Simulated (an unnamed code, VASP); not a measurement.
Ga2PN at 3 levels of theory: results, times and hardware

The system is a crystal of composition Ga2PN. A run at the HSE06 level (4 atoms, 6×6×2 k mesh) took 26 s in the unnamed code, on 4 threads of an Arm Neoverse N1.

Cell: 4 atoms, space group P3m1, edges of 3.514, 3.514 and 5.837 Å, angles of 90°, 90° and 120°, 15.60 Å³ per atom. Single points with forces and stress, run with the unnamed code. Settings: no spin polarisation.

Method  Basis        k mesh   Gap (eV)  Pressure (GPa)  Largest force (eV/Å)  Wall time  Hardware                          Notes
PBE     PAW, 420 eV  12×12×4  none      3.7             0.119                 1.7 s      2 threads, AMD EPYC 9R45 (Zen 5)  also bands on a path
r²SCAN  PAW, 500 eV  9×9×4    none      0.0             0.040                 2.5 s      2 threads, AMD EPYC 9R45 (Zen 5)
HSE06   PAW, 420 eV  6×6×2    none      0.4             0.143                 26 s       4 threads, Arm Neoverse N1        also fields on a grid

No ratio to PBE is drawn for r²SCAN or HSE06, since the runs differ in hardware or settings.

The cell is the same as above. Single points with forces and stress, run with VASP 6.6.1. Settings: no spin polarisation. Each one ran with 1 MPI rank on an Intel Xeon.

Method  Basis                     k mesh         Gap (eV)  Pressure (GPa)  Largest force (eV/Å)  Notes
PBE     PAW (Ga_d, N, P), 600 eV  12×12×4        none      3.6             0.113                 also fields on a grid
r²SCAN  PAW (Ga_d, N, P), 660 eV  9×9×4          none      0.2             0.036
HSE06   PAW (Ga_d, N, P), 520 eV  6×6×2 shifted  0.69      0.1             0.044

Starting cell: 8 atoms, space group P3m1, edges of 3.561, 3.561 and 11.720 Å, angles of 90°, 90° and 120°, 16.09 Å³ per atom. Relaxation of cell and atoms, run with the unnamed code. Settings: plane waves to 500 eV with PAW; a 12×12×2 k mesh; no spin polarisation. r²SCAN took 32 s on 4 threads of an Intel Xeon 6975P-C (Granite Rapids). Result: relaxed volume 15.56 Å³/atom, no gap.

The HSE06 (unnamed code) run was launched with:
    dft run input.yaml --threads 4 --pin off --max-ram 3686MiB --backend cpu --events-out ev --progress --plain --runs-dir out

Each time is the wall time of a single run on a shared host, where other jobs can slow it. The times of the unnamed code are those of a development build of December 2026. Gaps are read on the k mesh, which can miss the band edges. The 6×6×2 mesh is coarse, and a denser one would cost more. Results belong to these settings; their convergence is not shown here.
